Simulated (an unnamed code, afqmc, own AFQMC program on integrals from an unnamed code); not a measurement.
# BNH3 at 15 levels of theory: results, times and hardware

BNH3 has 5 atoms, and is taken here with a charge of +1 and with spin multiplicity 3, which need not be its ground state.

Neighbour distances: B–N 1.37 Å, N–H 1.01 Å, B–H 1.20 Å. Single points, computed with the unnamed code.

| Method | Basis | Energy (hartree) | Correlation energy (hartree) | Wall time | Hardware | Notes |
| --- | --- | --- | --- | --- | --- | --- |
| BLYP | cc-pVDZ (43 functions) | −80.90449 | – | 3.6 s | 1 thread, Arm Neoverse V1 | unrestricted |
| PBE | cc-pVDZ (43 functions) | −80.82172 | – | 3.2 s | 1 thread, Arm Neoverse V1 | unrestricted |
| B97M-V | cc-pVDZ (43 functions) | −80.93854 | – | 8.0 s | 1 thread, Arm Neoverse V1 | unrestricted |
| r²SCAN | cc-pVDZ (43 functions) | −80.89682 | – | 3.9 s | 1 thread, Arm Neoverse V1 | unrestricted |
| HF | cc-pVDZ (43 functions) | −80.49857 | – | 0.36 s | 1 thread, Arm Neoverse V1 | unrestricted |
| B3LYP | cc-pVDZ (43 functions) | −80.94676 | – | 1.8 s | 1 thread, Arm Neoverse V1 | unrestricted |
| PBE0 | cc-pVDZ (43 functions) | −80.84213 | – | 1.6 s | 1 thread, Arm Neoverse V1 | unrestricted |
| ωB97M-V | cc-pVDZ (43 functions) | −80.89541 | – | 5.5 s | 1 thread, Arm Neoverse V1 | unrestricted |
| B2PLYP | cc-pVDZ (43 functions) | −80.85609 | – | 2.3 s | 1 thread, Arm Neoverse V1 | 2 frozen orbitals; unrestricted |
| MP2 | cc-pVDZ (43 functions) | −80.68199 | −0.18342 | 0.75 s | 1 thread, Arm Neoverse V1 | 2 frozen orbitals; unrestricted |
| RPA@PBE | cc-pVDZ (43 functions) | −80.83470 | −0.34792 | 5.5 s | 1 thread, Arm Neoverse V1 | 2 frozen orbitals; unrestricted |
| SC-NEVPT2(4,4) | cc-pVDZ (43 functions) | −80.68226 | – | 1.3 s | 1 thread, Arm Neoverse V1 | frozen core; restricted open-shell |
| CCSD(T) | cc-pVDZ (43 functions) | −80.71587 | −0.21730 | 2.1 s | 1 thread, Arm Neoverse V1 | 2 frozen orbitals; unrestricted |
| CCSD(T) | def2-TZVPP (104 functions) | −80.79118 | −0.26588 | 20 s | 1 × NVIDIA H100 + 2 threads, AMD EPYC 7R13 (Zen 3) | 2 frozen orbitals; unrestricted |
| CCSD(T) | def2-QZVPP (204 functions) | −80.81104 | −0.28178 | 36 s | 4 threads, Arm Neoverse V1 | 2 frozen orbitals; unrestricted |
| CCSDT(Q) | cc-pVDZ (43 functions) | −80.71669 | −0.21812 | 23 s | 1 thread, Arm Neoverse V1 | 2 frozen orbitals; unrestricted |

No ratio to PBE/cc-pVDZ is drawn for the higher levels, because of different hardware or settings or searches for a lower state. CCSDT(Q)/cc-pVDZ lies 0.82 millihartree below CCSD(T)/cc-pVDZ.

The geometry is the same as above. Single point, computed with afqmc (an in-house AFQMC program). Settings: cc-pVTZ (102 functions); unrestricted; 10 correlated electrons; integrals made beforehand; AFQMC/CISD (phaseless, with the CISD trial state; statistical error 0.19 millihartree). Result: energy −80.79025 hartree.

The AFQMC/CISD/cc-pVTZ run was launched with `afqmc ham --method phaseless --trial cisd --walkers 400 --populations 10 --least-time 60 --time-step 0.005 --steps-per-block 50 --equilibration-blocks 28 --max-blocks 4000 --target-error 0.00019 --factor-cut 1e-05 --start spin_pure --seed 4459 --release-times 0.24,0.51,0.99,1.62,2.4 --release-step 0.03 --release-every 3 --taylor-order 6`.

Each time is the wall time of a single run on a shared host, where other jobs can slow it. Other jobs may have used the GPU too. The times of the unnamed code are those of a development build of December 2026. Unless noted, its times include a search for a lower state from other starts. The results hold for the settings shown, and need not be converged.
